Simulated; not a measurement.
# CH4BrF at 11 levels of theory: results, times and hardware

CH4BrF (SMILES Br.CF) has 7 atoms, and is taken here as neutral and with spin multiplicity 1. A run at the CCSD(T)/def2-TZVPPD level (202 basis functions) needed 59 s, on 4 threads of an Intel Xeon Platinum 8259CL (Cascade Lake). Every run below took under a minute.

Neighbour distances: C–F 1.39 Å, Br–H 1.43 Å, C–H 1.09 Å. No bond of normal length joins HBr and CH3F, which come within 1.99 Å. Single points, run with an electronic-structure code. Hardware for each run: 4 threads of an Intel Xeon Platinum 8259CL (Cascade Lake).

| Method | Basis | Energy (hartree) | Correlation energy (hartree) | HOMO–LUMO gap (eV) | Wall time | Notes |
| --- | --- | --- | --- | --- | --- | --- |
| PBE-D4 | def2-TZVPPD (202 functions) | −2714.02619 | – | – | 1.4 s |  |
| revPBE-D4 | def2-TZVPPD (202 functions) | −2714.30830 | – | – | 1.5 s |  |
| B97M-V | def2-TZVPPD (202 functions) | −2714.06589 | – | – | 5.5 s |  |
| r²SCAN-D4 | def2-TZVPPD (202 functions) | −2714.48153 | – | – | 2.6 s |  |
| HF | STO-3G (32 functions) | −2682.40007 | – | – | 0.15 s |  |
| HSE06-D4 | def2-TZVPPD (202 functions) | −2714.11990 | – | – | 2.3 s |  |
| PBE0-D4 | def2-TZVPPD (202 functions) | −2714.12242 | – | 8.50 | 2.0 s |  |
| ωB97M-V | def2-TZVPPD (202 functions) | −2714.36416 | – | – | 7.0 s |  |
| B2PLYP | def2-TZVPPD (202 functions) | −2714.09151 | – | – | 3.4 s | 11 frozen orbitals |
| MP2 | def2-QZVPPD (359 functions) | −2713.24213 | −1.08024 | – | 13 s | 11 frozen orbitals |
| CCSD(T) | def2-TZVPPD (202 functions) | −2712.88454 | −0.77757 | – | 59 s | 11 frozen orbitals |

At the same numerical settings on the same kind of machine, ωB97M-V/def2-TZVPPD took about 5.0 times as long as PBE-D4/def2-TZVPPD, B2PLYP/def2-TZVPPD about 2.4 times and CCSD(T)/def2-TZVPPD about 42 times. No ratio to PBE-D4/def2-TZVPPD is drawn for MP2/def2-QZVPPD, since the runs differ in settings.

The CCSD(T)/def2-TZVPPD run was launched with `dft run in.yaml --threads 4 --pin off --events-out ev --progress --plain --max-ram 9574MiB`.

Times are wall-clock times, each measured once on a host shared with other jobs, which makes it rough. The program was a development build of December 2026, and later builds may differ in speed. Unless noted, its times include a search for a lower state from other starts. Results belong to these settings; their convergence is not shown here.
